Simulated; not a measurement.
# Timings for CHClO2: PBE, CCSD(T) and more

CHClO2 (SMILES Cl.O=C=O) has 5 atoms, and is taken here as neutral and with spin multiplicity 1. A run at the CCSD(T)/def2-TZVPPD level (185 basis functions) needed 45 s, on 2 threads of an Arm Neoverse V1. Every run below took under a minute.

Neighbour distances: C–O 1.15 to 1.16 Å, Cl–H 1.28 Å. No bond of normal length joins HCl and CO2, which come within 2.19 Å. Single points, run with an electronic-structure code. Each one ran with 2 threads of an Arm Neoverse V1.

| Method | Basis | Energy (hartree) | Correlation energy (hartree) | HOMO–LUMO gap (eV) | Wall time | Notes |
| --- | --- | --- | --- | --- | --- | --- |
| PBE-D4 | def2-TZVPPD (185 functions) | −649.11291 | – | – | 1.8 s |  |
| revPBE-D4 | def2-TZVPPD (185 functions) | −649.36863 | – | – | 1.8 s |  |
| B97M-V | def2-TZVPPD (185 functions) | −649.33020 | – | – | 6.0 s |  |
| r²SCAN-D4 | def2-TZVPPD (185 functions) | −649.37011 | – | – | 3.2 s |  |
| HF | STO-3G (25 functions) | −640.20282 | – | – | 0.10 s |  |
| B3LYP-D4 | def2-TZVPPD (185 functions) | −649.51346 | – | – | 2.6 s |  |
| PBE0-D4 | def2-TZVPPD (185 functions) | −649.13803 | – | 8.74 | 2.3 s |  |
| ωB97M-V | def2-TZVPPD (185 functions) | −649.41871 | – | – | 7.5 s |  |
| B2PLYP | def2-TZVPPD (185 functions) | −649.24421 | – | – | 3.9 s | 8 frozen orbitals |
| MP2 | def2-QZVPPD (307 functions) | −648.70834 | −0.86966 | – | 9.0 s | 8 frozen orbitals |
| CCSD(T) | def2-TZVPPD (185 functions) | −648.67413 | −0.85542 | – | 45 s | 8 frozen orbitals |

With matching settings and hardware, ωB97M-V/def2-TZVPPD took about 4.2 times as long as PBE-D4/def2-TZVPPD, B2PLYP/def2-TZVPPD about 2.2 times and CCSD(T)/def2-TZVPPD about 25 times. No ratio to PBE-D4/def2-TZVPPD is drawn for MP2/def2-QZVPPD, since the runs differ in settings.

The CCSD(T)/def2-TZVPPD run was launched with `dft run in.yaml --threads 2 --pin off --events-out ev --progress --plain --max-ram 5222MiB`.

Each time is the wall time of a single run on a host shared with other jobs, which makes it rough. The program was a development build of December 2026, and later builds may differ in speed. Unless noted, its times include a search for a lower state from other starts. The results hold for the settings shown, and need not be converged.
